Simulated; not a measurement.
# What PBE and r²SCAN cost for MgYAu2

The system is a crystal of composition MgYAu2. A relaxation of cell and atoms at the r²SCAN level (4 atoms, 12×12×12 k mesh) finished in 84 s, on 1 thread of an Arm Neoverse V2. Every run below took under five minutes.

Starting cell: 4 atoms, space group Fm-3m, edges of 4.873 Å, angles of 60°, 20.46 Å³ per atom. Relaxations of cell and atoms, run with an electronic-structure code. Settings: a 12×12×12 k mesh; no spin polarisation.
- PBE (plane waves to 420 eV with PAW): 55 s on 1 thread of an Arm Neoverse V1; relaxed volume 20.94 Å³/atom, no gap
- r²SCAN (plane waves to 500 eV with PAW): 84 s on 1 thread of an Arm Neoverse V2; relaxed volume 20.51 Å³/atom, no gap

No cost ratio is given, since the runs differ in hardware and settings.

The r²SCAN run was launched with `dft run input.yaml --threads 1 --pin off --max-ram 2560MiB --backend cpu --events-out ev --progress --plain --runs-dir out`.

Times are wall-clock times, each measured once on a shared host, where other jobs can slow it. The program was a development build of December 2026, and later builds may differ in speed. The results hold for the settings shown, and need not be converged.
